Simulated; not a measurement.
# ZrSn31Te32: results and run times by method

The system is a supercell of composition ZrSn31Te32. A run at the HSE06 level (64 atoms, 1×1×1 shifted k mesh) finished in 1.7 min, on one NVIDIA GB200 GPU and 8 threads of an Arm Neoverse V2. Every run below took under five minutes.

Cell: 64 atoms, edges of 12.569 Å, angles of 90°, 31.03 Å³ per atom. Single points with forces, populations and analysis of states, computed with an electronic-structure code. Settings: a 1×1×1 shifted k mesh; no spin polarisation; symmetry off. Each one ran with one NVIDIA GB200 GPU and 8 threads of an Arm Neoverse V2.

| Method | Basis | Gap (eV) | Largest force (eV/Å) | Wall time |
| --- | --- | --- | --- | --- |
| r²SCAN | PAW, 500 eV | 0.02 | 0.145 | 6.5 s |
| HSE06 | PAW, 420 eV | – | 0.102 | 1.7 min |

No ratio is drawn from the two times, since the runs differ in settings. At one k point in this cell, the results of HSE06 may be off.

The HSE06 run was launched with `dft run in.yaml --threads 8 --pin off --max-ram 118750MiB --runs-dir r --events-out ev --progress --plain --backend cuda --devices 0, --max-vram 170GiB`.

Each time is the wall time of a single run on a shared host, where other jobs can slow it. Other jobs may have used the GPU too. The program was a development build of December 2026, and later builds may differ in speed. Gaps lie between the cell's highest filled and lowest empty level on the k mesh. The results hold for the settings shown, and need not be converged.
